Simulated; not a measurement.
# Timings for C8H18F2N4Zr: PBE, PBE0 and more

C8H18F2N4Zr has 33 atoms, and is taken here with a charge of +1 and with spin multiplicity 2. A run at the PBE0-D4/def2-TZVP level (582 basis functions) took 6.5 s, on one NVIDIA H100 GPU and 2 threads of an AMD EPYC 7R13 (Zen 3). Every run below took under ten seconds.

Neighbour distances include: Zr–F 1.94 to 1.95 Å, Zr–N 2.22 to 2.29 Å, Zr–C 2.71 Å, C–N 1.33 to 1.44 Å. Single points, computed with an electronic-structure code. Settings: def2-TZVP (582 functions); unrestricted; no search from other starts; density fitting; core potential. Each run used one NVIDIA H100 GPU and 2 threads of an AMD EPYC 7R13 (Zen 3).

| Method | Energy (hartree) | Wall time | Notes |
| --- | --- | --- | --- |
| PBE-D4 | −780.92113 | 4.8 s | started from an earlier run |
| B97M-V | −781.65987 | 9.0 s | started from an earlier run |
| PBE0-D4 | −780.92000 | 6.5 s |  |

No ratio to PBE-D4 is drawn for B97M-V or PBE0-D4, because of different settings or a start from an earlier run.

The PBE0-D4 run was launched with `dft run in.yaml --threads 2 --pin off --events-out ev --progress --plain --max-ram 22528MiB --backend cuda --devices 0, --max-vram 18GiB`.

Times are wall-clock times, each measured once on a shared host, where other jobs can slow it. Other jobs may have used the GPU too. The times of the program are those of a development build of December 2026. The results hold for the settings shown, and need not be converged.
